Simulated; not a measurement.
# What LDA and CCSD(T) cost for C2H4AlNTe

C2H4AlNTe (SMILES C1=N[CH2][AlH][Te]1) has 9 atoms, and is taken here as neutral and with spin multiplicity 1. A run at the CCSD(T)/def2-TZVPP level (241 basis functions) finished in 3.0 min, on 4 threads of an Arm Neoverse V2. Every run below took under five minutes.

Neighbour distances include: Al–Te 2.49 Å, C–Te 2.19 Å, Al–C 1.99 Å, C–N 1.25 to 1.44 Å. Single points, run with an electronic-structure code. Settings: core potential. Each run used 4 threads of an Arm Neoverse V2.

| Method | Basis | Energy (hartree) | Correlation energy (hartree) | HOMO–LUMO gap (eV) | Dipole (D) | Wall time | Notes |
| --- | --- | --- | --- | --- | --- | --- | --- |
| LDA | def2-TZVPP (241 functions) | −641.29024 | – | 3.35 | – | 1.4 s |  |
| BLYP-D4 | def2-TZVPP (241 functions) | −643.81435 | – | 3.40 | – | 2.2 s |  |
| B97M-V | def2-TZVPP (241 functions) | −643.81446 | – | 3.84 | – | 10 s |  |
| r²SCAN-D4 | def2-TZVPP (241 functions) | −643.89483 | – | 3.89 | 1.09 | 5.0 s | also forces |
| BHLYP-D4 | def2-TZVPP (241 functions) | −643.75811 | – | 6.77 | – | 4.5 s |  |
| HSE06-D4 | def2-TZVPP (241 functions) | −643.62111 | – | 4.46 | – | 3.6 s |  |
| PBE0-D4 | def2-TZVPP (241 functions) | −643.63608 | – | 5.21 | – | 3.3 s |  |
| B2PLYP | def2-TZVPP (241 functions) | −643.48357 | – | – | – | 6.0 s | 12 frozen orbitals |
| MP2 | def2-QZVPP (443 functions) | −642.76713 | −1.26599 | – | – | 21 s | 12 frozen orbitals |
| RPA@PBE | def2-TZVPP (241 functions) | −642.99371 | −1.57089 | – | – | 7.0 s | 12 frozen orbitals |
| CCSD(T) | def2-TZVPP (241 functions) | −642.59257 | −1.10570 | – | – | 3.0 min | 12 frozen orbitals |

On like hardware and at like settings, B2PLYP/def2-TZVPP took about 4.5 times as long as LDA/def2-TZVPP, RPA@PBE/def2-TZVPP about 5.2 times and CCSD(T)/def2-TZVPP about 130 times. No ratio to LDA/def2-TZVPP is drawn for r²SCAN-D4/def2-TZVPP or MP2/def2-QZVPP, since the runs differ in settings.

Each time is the wall time of a single run on a shared host, where other jobs can slow it. The times of the program are those of a development build of December 2026. Unless noted, its times include a search for a lower state from other starts. Results belong to these settings; their convergence is not shown here.
